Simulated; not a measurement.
# BNH4O: results and run times by method

BNH4O (SMILES B=O.N) has 7 atoms, and is taken here as neutral and with spin multiplicity 1. A run at the r²SCAN-D4/def2-SVP level (62 basis functions) finished in 1.2 s, on 2 threads of an Arm Neoverse N1.

Neighbour distances: B–O 1.19 Å, N–H 1.01 Å, B–H 1.14 Å. No bond of normal length joins BHO and NH3, which come within 2.19 Å. Single points, run with an electronic-structure code. Hardware for each run: 2 threads of an Arm Neoverse N1.

| Method | Basis | Energy (hartree) | Wall time | Notes |
| --- | --- | --- | --- | --- |
| r²SCAN-D4 | def2-SVP (62 functions) | −157.04831 | 1.2 s | no search from other starts |
| HF | STO-3G (19 functions) | −154.28392 | 0.10 s |  |

No cost ratio is given, since the runs differ in settings.

The r²SCAN-D4/def2-SVP run was launched with `dft run input.yaml --threads 2 --pin off --max-ram 4350MiB --events-out events.jsonl --progress --plain --runs-dir runs`.

Each time is the wall time of a single run on a host shared with other jobs, which makes it rough. The program was a development build of December 2026, and later builds may differ in speed. Unless noted, its times include a search for a lower state from other starts. Results belong to these settings; their convergence is not shown here.
